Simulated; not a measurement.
The cost of calculations on BN2HCl

BN2HCl (SMILES ClB1N=[NH+]1) has 5 atoms, and is taken here with a charge of +1 and with spin multiplicity 1. A run at the CCSD(T)/def2-TZVPP level (149 basis functions) took 60 s, on 1 thread of an AMD EPYC (Zen 3).

Neighbour distances: B–Cl 1.66 Å, N–N 1.27 Å, B–N 1.44 to 1.49 Å, N–H 1.05 Å. Single points, run with an electronic-structure code. Each one ran with 1 thread of an AMD EPYC (Zen 3).

Method   Basis                       Energy (hartree)  Correlation energy (hartree)  HOMO–LUMO gap (eV)  Wall time  Notes
PBE0     def2-TZVPD (166 functions)  −594.57672        –                             5.14                12 s       also forces
CCSD(T)  def2-TZVPP (149 functions)  −594.12497        −0.70324                      –                   60 s       8 frozen orbitals

No cost ratio is given, since the runs differ in settings.

Another geometry was used too. Neighbour distances: B–Cl 1.61 Å, N–N 1.24 Å, B–N 1.44 to 1.47 Å, N–H 1.03 Å. Single point, computed with an electronic-structure code. Settings: def2-SVP (65 functions); no search from other starts. r²SCAN-D4 took 3.0 s on 1 thread of an AMD EPYC (Zen 3). Result: energy −594.46734 hartree, HOMO–LUMO gap 3.00 eV.

The CCSD(T)/def2-TZVPP run was launched with:
    dft run input.yaml --threads 1 --pin off --max-ram 2610MiB --events-out events.jsonl --progress --plain --runs-dir runs

Times are wall-clock times, each measured once on a host shared with other jobs, which makes it rough. The times of the program are those of a development build of December 2026. Unless noted, its times include a search for a lower state from other starts. The results hold for the settings shown, and need not be converged.
